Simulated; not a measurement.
# How long does HSE06 take for ScAl3N4?

The system is a periodic cell of composition ScAl3N4. A run at the HSE06 level (96 atoms, 1×1×1 shifted k mesh) needed 28 s, on one NVIDIA GB300 GPU and 8 threads of an Arm Neoverse V2.

Cell: 96 atoms, space group P1, edges of 9.677, 11.183 and 10.001 Å, angles of 90°, 11.27 Å³ per atom. Single point with forces, populations and analysis of states, computed with an electronic-structure code. Settings: plane waves to 420 eV with PAW; a 1×1×1 shifted k mesh; no spin polarisation; symmetry off. HSE06 took 28 s on one NVIDIA GB300 GPU and 8 threads of an Arm Neoverse V2. Result: gap 5.35 eV, largest force 0.165 eV/Å.

Starting cell: 96 atoms, space group P1, edges of 9.775, 11.287 and 9.702 Å, angles of 90°, 11.15 Å³ per atom. Relaxation of the atoms and part of the cell, run with an electronic-structure code. Further output: populations. Settings: plane waves to 420 eV with PAW; a 1×1×1 shifted k mesh; no spin polarisation; symmetry off. PBEsol took 14 s on one NVIDIA GB300 GPU and 8 threads of an Arm Neoverse V2. Result: relaxed volume 11.27 Å³/atom, gap 3.88 eV.

The HSE06 run was launched with `dft run in.yaml --threads 8 --pin off --max-ram 118750MiB --runs-dir r --events-out ev --progress --plain --backend cuda --devices 0,`.

Each time is the wall time of a single run on a shared host, where other jobs can slow it. Other jobs may have used the GPU too. The program was a development build of December 2026, and later builds may differ in speed. Gaps are read on the k mesh, which can miss the band edges. Results belong to these settings; their convergence is not shown here.
